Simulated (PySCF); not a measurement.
# The cost of calculations on C5H12O2Si

C5H12O2Si (SMILES CCCCC(=O)O[SiH3]) has 20 atoms, and is taken here as neutral and with spin multiplicity 1. An NMR calculation at the PBE0/pcSseg-1 level (203 basis functions) finished in 56 s in PySCF, on 1 thread of an Arm Neoverse N1. Every run below took under five minutes.

Neighbour distances include: Si–O 1.72 Å, C–O 1.21 to 1.34 Å, C–C 1.50 to 1.52 Å, Si–H 1.49 Å. NMR calculations, run with PySCF 2.14.0 (with in-house routines). Settings: pcSseg-1 (203 functions); density fitting. Each run used 1 thread of an Arm Neoverse N1.
- CAM-B3LYP: 72 s; mean C shielding 123.6 ppm, mean H shielding 29.10 ppm, HOMO–LUMO gap 10.94 eV
- PBE0 (also field gradients): 56 s; mean C shielding 126.6 ppm, mean H shielding 29.02 ppm, HOMO–LUMO gap 8.27 eV

No ratio is drawn from the two times, since the runs differ in settings.

Times are wall-clock times, each measured once on a host shared with other jobs, which makes it rough. Results belong to these settings; their convergence is not shown here.
